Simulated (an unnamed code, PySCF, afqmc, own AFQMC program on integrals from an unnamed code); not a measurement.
What PBE and CCSDT(Q) cost for CN

CN has 2 atoms, and is taken here with a charge of +1 and with spin multiplicity 3, which need not be its ground state. A run at the CCSDT(Q)/cc-pVTZ level (60 basis functions) took 32 s in the unnamed code, on 1 thread of an Intel Xeon Platinum 8581C (Emerald Rapids).

Neighbour distances: C–N 1.16 Å. Single points, computed with the unnamed code.

Method    Basis                       Energy (hartree)  Correlation energy (hartree)  Wall time  Hardware                                              Notes
PBE       cc-pVTZ (60 functions)      −92.11235         –                             0.87 s     1 thread, Intel Xeon Platinum 8581C (Emerald Rapids)  unrestricted
B97M-V    cc-pVTZ (60 functions)      −92.21910         –                             1.5 s      1 thread, Intel Xeon Platinum 8581C (Emerald Rapids)  unrestricted
r²SCAN    cc-pVTZ (60 functions)      −92.17448         –                             1.4 s      1 thread, Intel Xeon Platinum 8581C (Emerald Rapids)  unrestricted
HF        cc-pVTZ (60 functions)      −91.77462         –                             0.30 s     1 thread, Intel Xeon Platinum 8581C (Emerald Rapids)  unrestricted
B3LYP     cc-pVTZ (60 functions)      −92.22189         –                             0.42 s     1 thread, Intel Xeon Platinum 8581C (Emerald Rapids)  unrestricted
PBE0      cc-pVTZ (60 functions)      −92.11112         –                             0.51 s     1 thread, Intel Xeon Platinum 8581C (Emerald Rapids)  unrestricted
ωB97M-V   cc-pVTZ (60 functions)      −92.19910         –                             1.4 s      1 thread, Intel Xeon Platinum 8581C (Emerald Rapids)  unrestricted
B2PLYP    cc-pVTZ (60 functions)      −92.15406         –                             0.60 s     1 thread, Intel Xeon Platinum 8581C (Emerald Rapids)  2 frozen orbitals; unrestricted
MP2       cc-pVDZ (28 functions)      −91.93609         −0.18498                      0.45 s     1 thread, Intel Xeon Platinum 8581C (Emerald Rapids)  no frozen orbitals; unrestricted; also forces
RPA@PBE   cc-pVTZ (60 functions)      −92.18197         −0.43910                      1.4 s      1 thread, Intel Xeon Platinum 8581C (Emerald Rapids)  2 frozen orbitals; unrestricted
CCSD(T)   cc-pVTZ (60 functions)      −92.04416         −0.26954                      3.0 s      1 thread, Intel Xeon Platinum 8581C (Emerald Rapids)  2 frozen orbitals; unrestricted
CCSD(T)   def2-QZVPP (114 functions)  −92.06583         −0.28359                      12 s       4 threads, Arm Neoverse V1                            2 frozen orbitals; unrestricted
CCSDT     cc-pVDZ (28 functions)      −91.98096         −0.23754                      43 s       1 thread, Arm Neoverse V1                             no frozen orbitals; restricted open-shell; also forces
CCSDT(Q)  cc-pVTZ (60 functions)      −92.04771         −0.27309                      32 s       1 thread, Intel Xeon Platinum 8581C (Emerald Rapids)  2 frozen orbitals; unrestricted
CCSDTQ    cc-pVDZ (28 functions)      −91.97828         −0.22716                      10 s       1 × NVIDIA H100 + 5 threads, AMD EPYC 7R13 (Zen 3)    2 frozen orbitals; unrestricted
full CI   cc-pVDZ (28 functions)      −91.97834         –                             6.0 s      1 × NVIDIA H100 + 5 threads, AMD EPYC 7R13 (Zen 3)    2 frozen orbitals; restricted open-shell

No ratio to PBE/cc-pVTZ is drawn for the higher levels, because of different hardware or settings or searches for a lower state. CCSDT(Q)/cc-pVTZ lies 3.55 millihartree below CCSD(T)/cc-pVTZ. The T1 diagnostic reaches 0.073, so coupled cluster is less dependable here than usual.

The geometry is the same as above. Single point, run with afqmc (an in-house AFQMC program). Settings: 6-31G (18 functions); unrestricted; 8 correlated electrons; integrals made beforehand. AFQMC/HF (phaseless, with the HF trial state; statistical error 0.80 millihartree) result: energy −91.84892 hartree.

Another geometry was used too. Neighbour distances: C–N 1.23 Å. Single points, run with PySCF 2.14.0 (with in-house routines). Settings: unrestricted. Hardware for each run: 1 thread of an Arm Neoverse V2.

Method         Basis                       Energy (hartree)  Correlation energy (hartree)  Notes
BLYP-D3(BJ)    def2-TZVP (62 functions)    −92.23013         –                             density fitting
r²SCAN-D3(BJ)  def2-TZVP (62 functions)    −92.18607         –                             density fitting
HF             aug-cc-pVTZ (92 functions)  −91.77703         –                             density fitting
PBE0-D3(BJ)    def2-TZVP (62 functions)    −92.12235         –                             density fitting
MP2            aug-cc-pVTZ (92 functions)  −92.00356         −0.22649                      2 frozen orbitals

No ratio to BLYP-D3(BJ)/def2-TZVP is drawn for r²SCAN-D3(BJ)/def2-TZVP, PBE0-D3(BJ)/def2-TZVP or MP2/aug-cc-pVTZ, because of different settings or a very short run. ⟨S²⟩ of the unrestricted determinant reaches 2.25, against 2.00 for a pure spin state.

Another geometry was used too. Neighbour distances: C–N 1.34 Å. Single points, computed with the unnamed code.

Method          Basis                   Energy (hartree)  Wall time  Hardware                         Notes
PBE             cc-pVTZ (60 functions)  −92.11551         1.6 s      1 thread, AMD EPYC 7B13 (Zen 3)  unrestricted
SC-NEVPT2(6,6)  6-31G* (30 functions)   −91.95871         1.1 s      1 thread, Arm Neoverse V1        frozen core; restricted open-shell; also forces

No ratio is drawn from the two times, since the runs differ in hardware and settings.

The CCSDT(Q)/cc-pVTZ run was launched with:
    dft run in.yaml --threads 1 --pin off --events-out ev --progress --plain --max-ram 2393MiB

Each time is the wall time of a single run on a host shared with other jobs, which makes it rough. Other jobs may have used the GPU too. The unnamed code was a development build of December 2026, and later builds may differ in speed. Unless noted, its times include a search for a lower state from other starts. The results hold for the settings shown, and need not be converged.
